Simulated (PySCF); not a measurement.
How long does B3LYP take for CH6N2OSi2?

CH6N2OSi2 has 12 atoms, and is taken here as neutral and with spin multiplicity 1. An NMR calculation at the B3LYP/pcSseg-1 level (146 basis functions) needed 12 s in PySCF, on 1 thread of an Arm Neoverse V2. Every run below took under a minute.

Neighbour distances include: Si–Si 2.59 Å, Si–N 1.74 to 1.78 Å, C–O 1.21 Å, C–N 1.36 Å. NMR calculations, computed with PySCF 2.14.0 (with in-house routines). Settings: pcSseg-1 (146 functions); density fitting. Hardware for each run: 1 thread of an Arm Neoverse V2.

Method  Mean C shielding (ppm)  Mean H shielding (ppm)  HOMO–LUMO gap (eV)  Wall time
KT3     32.6                    26.20                   4.64                18 s
PBE     20.5                    25.87                   4.49                17 s
B3LYP   14.5                    26.30                   6.54                12 s
B97-2   22.2                    26.32                   6.74                14 s
PBE0    19.5                    26.12                   7.00                14 s

At the same numerical settings on the same kind of machine, PBE0 took about 0.79 times as long as PBE. A ratio under one can come from fewer iterations or a quieter host.

Each time is the wall time of a single run on a shared host, where other jobs can slow it. The results hold for the settings shown, and need not be converged.
